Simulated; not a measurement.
# Timings for FeBr2: PBE, PBE0 and more

FeBr2 has 3 atoms, and is taken here with a charge of +1 and with spin multiplicity 2. A run at the PBE0-D4/def2-TZVP level (141 basis functions) needed 8.5 s, on 4 threads of an AMD EPYC 9R45 (Zen 5), building on an earlier run.

Neighbour distances: Fe–Br 2.21 Å. Single points, computed with an electronic-structure code. Settings: def2-TZVP (141 functions); unrestricted; no search from other starts; started from an earlier run. Each one ran with 4 threads of an AMD EPYC 9R45 (Zen 5).
- PBE-D4: 3.2 s; energy −6410.76311 hartree
- r²SCAN-D4: 9.0 s; energy −6411.71092 hartree
- PBE0-D4: 8.5 s; energy −6410.91652 hartree

No ratio to PBE-D4 is drawn for r²SCAN-D4 or PBE0-D4, because of a start from an earlier run. ⟨S²⟩ of the unrestricted determinant reaches 2.60, against 0.75 for a pure spin state.

The PBE0-D4 run was launched with `dft run in.yaml --threads 4 --pin off --events-out ev --progress --plain --max-ram 3916MiB`.

Each time is the wall time of a single run on a shared host, where other jobs can slow it. The program was a development build of December 2026, and later builds may differ in speed. Results belong to these settings; their convergence is not shown here.
